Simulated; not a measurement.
C2F2O at 3 levels of theory: results, times and hardware

C2F2O (SMILES O=C(F)[C]F) has 5 atoms, and is taken here as neutral and with spin multiplicity 1. A run at the CCSD(T)/def2-TZVPP level (155 basis functions) finished in 1.8 min, on 1 thread of an Intel Xeon at 2.5 GHz (Skylake/Cascade Lake). Every run below took under five minutes.

Neighbour distances: C–F 1.31 to 1.35 Å, C–O 1.19 Å, C–C 1.51 Å. Single points, run with an electronic-structure code. Hardware for each run: 1 thread of an Intel Xeon at 2.5 GHz (Skylake/Cascade Lake).

Method   Basis                       Energy (hartree)  Correlation energy (hartree)  HOMO–LUMO gap (eV)  Dipole (D)  Wall time  Notes
PBE0     def2-TZVPD (194 functions)  −350.78072        –                             4.47                1.28        10 s       also forces
CCSD(T)  def2-TZVPP (155 functions)  −350.55007        −1.04977                      –                   –           1.8 min    5 frozen orbitals

No cost ratio is given, since the runs differ in settings.

Another geometry was used too. Neighbour distances: C–F 1.28 to 1.40 Å, C–O 1.17 Å, C–C 1.45 Å. Single point, run with an electronic-structure code. Settings: def2-SVP (70 functions); no search from other starts. r²SCAN-D4 took 2.3 s on 1 thread of an Intel Xeon at 2.5 GHz (Skylake/Cascade Lake). Result: energy −350.54641 hartree.

The CCSD(T)/def2-TZVPP run was launched with:
    dft run input.yaml --threads 1 --pin off --max-ram 2610MiB --events-out events.jsonl --progress --plain --runs-dir runs

Times are wall-clock times, each measured once on a host shared with other jobs, which makes it rough. The program was a development build of December 2026, and later builds may differ in speed. Unless noted, its times include a search for a lower state from other starts. The results hold for the settings shown, and need not be converged.
